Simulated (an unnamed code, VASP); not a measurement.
# How long does r²SCAN take for HfCdO3?

The system is a crystal of composition HfCdO3. A relaxation of cell and atoms at the r²SCAN+rVV10 level (10 atoms, 6×6×6 k mesh) needed 74 s in the unnamed code, on 4 threads of an Intel Xeon Platinum 8488C (Sapphire Rapids).

Starting cell: 10 atoms, space group R3c, edges of 5.757 Å, angles of 57.3°, 12.67 Å³ per atom. Relaxation of cell and atoms, run with the unnamed code. Settings: plane waves to 500 eV with PAW; a 6×6×6 k mesh; no spin polarisation. r²SCAN+rVV10 took 74 s on 4 threads of an Intel Xeon Platinum 8488C (Sapphire Rapids). Result: relaxed volume 12.65 Å³/atom, gap 3.05 eV.

The cell is the same as at the start above. Single point with forces and stress, computed with VASP 6.6.1. Settings: plane waves to 600 eV with PAW (Cd, Hf_pv, O); a 4×4×4 k mesh; no spin polarisation; PBEsol, with 1 MPI rank on an Intel Xeon. Result: gap 2.47 eV, pressure −1.2 GPa, largest force 0.156 eV/Å.

The r²SCAN+rVV10 run was launched with `dft run input.yaml --threads 4 --pin off --max-ram 4608MiB --backend cpu --events-out ev --progress --plain --runs-dir out`.

Times are wall-clock times, each measured once on a host shared with other jobs, which makes it rough. The unnamed code was a development build of December 2026, and later builds may differ in speed. Gaps are read on the k mesh, which can miss the band edges. The results hold for the settings shown, and need not be converged.
